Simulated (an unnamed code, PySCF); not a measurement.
Timings for C2H6AlFO: LDA, CCSD(T) and more

C2H6AlFO (SMILES C[CH2][Al]([OH])[F]) has 11 atoms, and is taken here as neutral and with spin multiplicity 1. A run at the CCSD(T)/def2-TZVPP level (250 basis functions) finished in 1.9 min in the unnamed code, on 4 threads of an Arm Neoverse V2.

Neighbour distances include: Al–F 1.65 Å, Al–O 1.69 Å, Al–C 1.94 Å, C–C 1.53 Å. Single points, computed with the unnamed code. Hardware for each run: 4 threads of an Arm Neoverse V2.

Method     Basis                       Energy (hartree)  Correlation energy (hartree)  HOMO–LUMO gap (eV)  Dipole (D)  Wall time  Notes
LDA        def2-TZVPP (250 functions)  −494.59837        –                             5.67                –           1.0 s
BLYP-D4    def2-TZVPP (250 functions)  −497.53908        –                             5.66                –           1.7 s
B97M-V     def2-TZVPP (250 functions)  −497.46906        –                             6.21                –           7.0 s
r²SCAN-D4  def2-TZVPP (250 functions)  −497.43371        –                             6.49                0.68        3.5 s      also forces
BHLYP-D4   def2-TZVPP (250 functions)  −497.47460        –                             9.78                –           2.2 s
HSE06-D4   def2-TZVPP (250 functions)  −497.18124        –                             7.12                –           2.4 s
PBE0-D4    def2-TZVPP (250 functions)  −497.20021        –                             7.90                –           2.0 s
B2PLYP     def2-TZVPP (250 functions)  −497.29725        –                             –                   –           4.1 s      9 frozen orbitals
MP2        def2-QZVPP (478 functions)  −496.73249        −0.99623                      –                   –           16 s       9 frozen orbitals
RPA@PBE    def2-TZVPP (250 functions)  −497.12863        −1.46690                      –                   –           5.0 s      9 frozen orbitals
CCSD(T)    def2-TZVPP (250 functions)  −496.70116        −0.98480                      –                   –           1.9 min    9 frozen orbitals

At the same numerical settings on the same kind of machine, B2PLYP/def2-TZVPP took about 4.1 times as long as LDA/def2-TZVPP, RPA@PBE/def2-TZVPP about 5.0 times and CCSD(T)/def2-TZVPP about 110 times. No ratio to LDA/def2-TZVPP is drawn for r²SCAN-D4/def2-TZVPP or MP2/def2-QZVPP, since the runs differ in settings.

Neighbour distances include: Al–F 1.65 Å, Al–O 1.69 Å, Al–C 1.94 Å, C–C 1.53 Å. Single points, run with PySCF 2.14.0. Each one ran with 1 thread of an Intel Xeon at 2.5 GHz (Skylake/Cascade Lake).

Method   Basis                     Energy (hartree)  Correlation energy (hartree)  HOMO–LUMO gap (eV)  Dipole (D)  Notes
TPSS     def2-SVP (104 functions)  −497.22692        –                             6.20                0.61        also forces
HF       def2-SVP (104 functions)  −495.31630        –                             14.03               0.54        also forces
PBE0     def2-SVP (104 functions)  −496.79586        –                             8.07                0.61        also forces
CCSD(T)  3-21G (61 functions)      −493.37847        −0.49120                      –                   –           9 frozen orbitals

The CCSD(T)/def2-TZVPP run was launched with:
    dft run in.yaml --threads 4 --pin off --events-out ev --progress --plain --max-ram 10444MiB

Each time is the wall time of a single run on a shared host, where other jobs can slow it. The times of the unnamed code are those of a development build of December 2026. Unless noted, its times include a search for a lower state from other starts. Results belong to these settings; their convergence is not shown here.
